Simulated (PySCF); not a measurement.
# What BLYP and PBE0 cost for C3H7AsSi

C3H7AsSi (SMILES CC#C[SiH2][AsH2]) has 12 atoms, and is taken here as neutral and with spin multiplicity 1. A TDDFT calculation at the PBE0/def2-TZVP level (220 basis functions) finished in 20 s in PySCF, on 1 thread of an Intel Xeon at 2.8 GHz. Every run below took under five minutes.

Neighbour distances include: Si–As 2.33 Å, Si–C 1.85 Å, C–C 1.21 to 1.45 Å, As–H 1.50 Å. TDDFT calculations with polarisability, computed with PySCF 2.14.0 (with in-house routines). Settings: density fitting. Hardware for each run: 1 thread of an Intel Xeon at 2.8 GHz.

| Method | Basis | Lowest singlet excitation (eV) | HOMO–LUMO gap (eV) | Wall time | Notes |
| --- | --- | --- | --- | --- | --- |
| BLYP | ANO-RCC-VDZP (122 functions) | 5.43 | 5.23 | 65 s | 1 singlet; also fields on a grid |
| PBE0 | def2-TZVP (220 functions) | 5.90 | 7.28 | 20 s | 1 singlet; Tamm–Dancoff |

No ratio is drawn from the two times, since the runs differ in settings.

Times are wall-clock times, each measured once on a shared host, where other jobs can slow it. The results hold for the settings shown, and need not be converged.
